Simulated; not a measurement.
# Timings for Hf30NbO64: r²SCAN and HSE06

The system is a supercell of composition Hf30NbO64. A run at the HSE06 level (95 atoms, 1×1×1 shifted k mesh) needed 3.6 min, on one NVIDIA GB200 GPU and 8 threads of an Arm Neoverse V2. Every run below took under five minutes.

Cell: 95 atoms, edges of 10.457, 10.035 and 10.083 Å, angles of 90°, 11.14 Å³ per atom. Single points with forces, populations and analysis of states, run with an electronic-structure code. Settings: a 1×1×1 shifted k mesh; spin-polarised; symmetry off. Hardware for each run: one NVIDIA GB200 GPU and 8 threads of an Arm Neoverse V2.

| Method | Basis | Gap (eV) | Largest force (eV/Å) | Net moment (μB) | Wall time |
| --- | --- | --- | --- | --- | --- |
| r²SCAN | PAW, 500 eV | 0.05 | 0.458 | 3.00 | 10 s |
| HSE06 | PAW, 420 eV | 0.27 | 2.229 | 3.00 | 3.6 min |

No ratio is drawn from the two times, since the runs differ in settings.

The HSE06 run was launched with `dft run in.yaml --threads 8 --pin off --max-ram 118750MiB --runs-dir r --events-out ev --progress --plain --backend cuda --devices 0, --max-vram 170GiB`.

Each time is the wall time of a single run on a host shared with other jobs, which makes it rough. Other jobs may have used the GPU too. The program was a development build of December 2026, and later builds may differ in speed. With spin, its times can include a search for a lower state. Gaps lie between the cell's highest filled and lowest empty level on the k mesh. The results hold for the settings shown, and need not be converged.
